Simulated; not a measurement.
# Timings for CH8BNSi2: PBE, CCSD(T) and more

CH8BNSi2 has 13 atoms, and is taken here as neutral and with spin multiplicity 1. A run at the CCSD(T)/def2-TZVPP level (289 basis functions) needed 4.4 min, on 4 threads of an Arm Neoverse V1.

Neighbour distances include: Si–Si 2.32 Å, Si–C 1.90 Å, B–Si 2.07 Å, C–N 1.32 Å. Single points, computed with an electronic-structure code. Hardware for each run: 4 threads of an Arm Neoverse V1.

| Method | Basis | Energy (hartree) | Correlation energy (hartree) | HOMO–LUMO gap (eV) | Dipole (D) | Wall time | Notes |
| --- | --- | --- | --- | --- | --- | --- | --- |
| PBE-D4 | def2-TZVPP (289 functions) | −701.07704 | – | 3.34 | 3.77 | 5.5 s | also forces |
| r²SCAN-D4 | def2-TZVPP (289 functions) | −701.40743 | – | 3.67 | 3.81 | 9.0 s | also forces |
| PBE0-D4 | def2-TZVPP (289 functions) | −701.14672 | – | 5.15 | – | 7.0 s |  |
| ωB97M-V | def2-TZVPP (289 functions) | −701.41646 | – | 9.10 | 3.92 | 22 s | also forces |
| ωB97X-V | def2-TZVPP (289 functions) | −701.39961 | – | 9.36 | – | 16 s |  |
| B2PLYP | def2-TZVPP (289 functions) | −701.16874 | – | – | – | 13 s | 13 frozen orbitals |
| MP2 | def2-QZVPP (551 functions) | −700.33878 | −0.78774 | – | – | 54 s | 13 frozen orbitals |
| CCSD(T) | def2-TZVPP (289 functions) | −700.36072 | −0.83271 | – | – | 4.4 min | 13 frozen orbitals |

With matching settings and hardware, ωB97M-V/def2-TZVPP took about 2.4 times as long as r²SCAN-D4/def2-TZVPP. No ratio to r²SCAN-D4/def2-TZVPP is drawn for the other higher levels, since the runs differ in settings.

The CCSD(T)/def2-TZVPP run was launched with `dft run in.yaml --threads 4 --pin off --events-out ev --progress --plain --max-ram 10444MiB`.

Each time is the wall time of a single run on a host shared with other jobs, which makes it rough. The program was a development build of December 2026, and later builds may differ in speed. Unless noted, its times include a search for a lower state from other starts. Results belong to these settings; their convergence is not shown here.
